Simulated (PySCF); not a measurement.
# The cost of calculations on DyH2S2

DyH2S2 has 5 atoms, and is taken here with a charge of +2 and with spin multiplicity 1. A run at the M06-L level (76 basis functions) needed 4.2 s in PySCF, on 2 threads of an Arm Neoverse V2, building on an earlier run. Every run below took under ten seconds.

Neighbour distances: Dy–S 2.35 Å, S–H 1.37 Å. Single points with forces, run with PySCF 2.14.0. Settings: Dy lcecp-2-SVP with ECP54, S def2-SVP, H def2-SVP (76 functions); density fitting; 8 f electrons in the core, outside the multiplicity; started from an earlier run. Each one ran with 2 threads of an Arm Neoverse V2.

| Method | Energy (hartree) | HOMO–LUMO gap (eV) | Wall time |
| --- | --- | --- | --- |
| BLYP | −840.65152 | 2.62 | 3.4 s |
| M06-L | −840.68957 | 3.25 | 4.2 s |

No ratio is drawn from the two times, because of a start from an earlier run.

The M06-L run was launched with `OMP_NUM_THREADS=2 python run.py`.

Times are wall-clock times, each measured once on a shared host, where other jobs can slow it. The results hold for the settings shown, and need not be converged.
